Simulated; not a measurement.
# How long does CCSD(T) take for C6H10BClO2?

C6H10BClO2 (SMILES CC1=CC(C)=[O+][B-](C)(Cl)O1) has 20 atoms, and is taken here as neutral and with spin multiplicity 1. A run at the CCSD(T)/def2-TZVPP level (461 basis functions) finished in 54 s, on one NVIDIA H100 GPU and 4 threads of an AMD EPYC 7R13 (Zen 3). Every run below took under a minute.

Neighbour distances include: B–Cl 1.87 Å, C–O 1.28 Å, B–O 1.51 Å, C–C 1.39 to 1.48 Å. Single points, computed with an electronic-structure code. Each run used one NVIDIA H100 GPU and 4 threads of an AMD EPYC 7R13 (Zen 3).

| Method | Basis | Energy (hartree) | Correlation energy (hartree) | HOMO–LUMO gap (eV) | Dipole (D) | Wall time | Notes |
| --- | --- | --- | --- | --- | --- | --- | --- |
| BLYP-D4 | def2-TZVPP (461 functions) | −870.33954 | – | 3.05 | – | 2.2 s |  |
| revPBE-D4 | def2-TZVPP (461 functions) | −870.30372 | – | 3.10 | – | 2.2 s |  |
| B97M-V | def2-TZVPP (461 functions) | −870.32476 | – | 3.66 | – | 3.2 s |  |
| r²SCAN-D4 | def2-TZVPP (461 functions) | −870.20782 | – | 3.48 | 5.93 | 3.8 s | also forces |
| BHLYP-D4 | def2-TZVPP (461 functions) | −870.24672 | – | 7.33 | – | 5.5 s |  |
| HSE06-D4 | def2-TZVPP (461 functions) | −869.81293 | – | 4.41 | – | 5.5 s |  |
| PBE0-D4 | def2-TZVPP (461 functions) | −869.84412 | – | 5.19 | – | 2.6 s |  |
| B2PLYP | def2-TZVPP (461 functions) | −869.98905 | – | – | – | 6.0 s | 14 frozen orbitals |
| MP2 | def2-QZVPP (883 functions) | −869.13777 | −1.86809 | – | – | 11 s | 14 frozen orbitals |
| RPA@PBE | def2-TZVPP (461 functions) | −869.93165 | −2.80472 | – | – | 5.5 s | 14 frozen orbitals |
| CCSD(T) | def2-TZVPP (461 functions) | −869.12537 | −1.88628 | – | – | 54 s | 14 frozen orbitals |

No ratio to BLYP-D4/def2-TZVPP is drawn for the higher levels, because of different settings or a GPU on a shared host.

The CCSD(T)/def2-TZVPP run was launched with `dft run in.yaml --threads 4 --pin off --events-out ev --progress --plain --max-ram 46080MiB --backend cuda --devices 0, --max-vram 37GiB`.

Each time is the wall time of a single run on a host shared with other jobs, which makes it rough. Other jobs may have used the GPU too. The program was a development build of December 2026, and later builds may differ in speed. Unless noted, its times include a search for a lower state from other starts. The results hold for the settings shown, and need not be converged.
